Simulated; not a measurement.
# The cost of calculations on C2H3CoNO3P

C2H3CoNO3P has 11 atoms, and is taken here with a charge of +1 and with spin multiplicity 2. A run at the PBE0-D4/def2-TZVP level (286 basis functions) needed 1.8 min, on 4 threads of an Arm Neoverse V1.

Neighbour distances include: Co–P 2.18 Å, Co–N 1.64 Å, Co–C 1.77 Å, N–O 1.16 Å. Single points, run with an electronic-structure code. Settings: def2-TZVP (286 functions); unrestricted; no search from other starts. Hardware for each run: 4 threads of an Arm Neoverse V1.
- PBE-D4 (started from an earlier run): 24 s; energy −2081.76362 hartree
- r²SCAN-D4 (started from an earlier run): 55 s; energy −2082.28280 hartree
- PBE0-D4: 1.8 min; energy −2081.69355 hartree

No ratio to PBE-D4 is drawn for r²SCAN-D4 or PBE0-D4, because of different settings or a start from an earlier run. ⟨S²⟩ of the unrestricted determinant reaches 0.99, against 0.75 for a pure spin state.

The PBE0-D4 run was launched with `dft run in.yaml --threads 4 --pin off --events-out ev --progress --plain --max-ram 4787MiB`.

Times are wall-clock times, each measured once on a shared host, where other jobs can slow it. The program was a development build of December 2026, and later builds may differ in speed. Results belong to these settings; their convergence is not shown here.
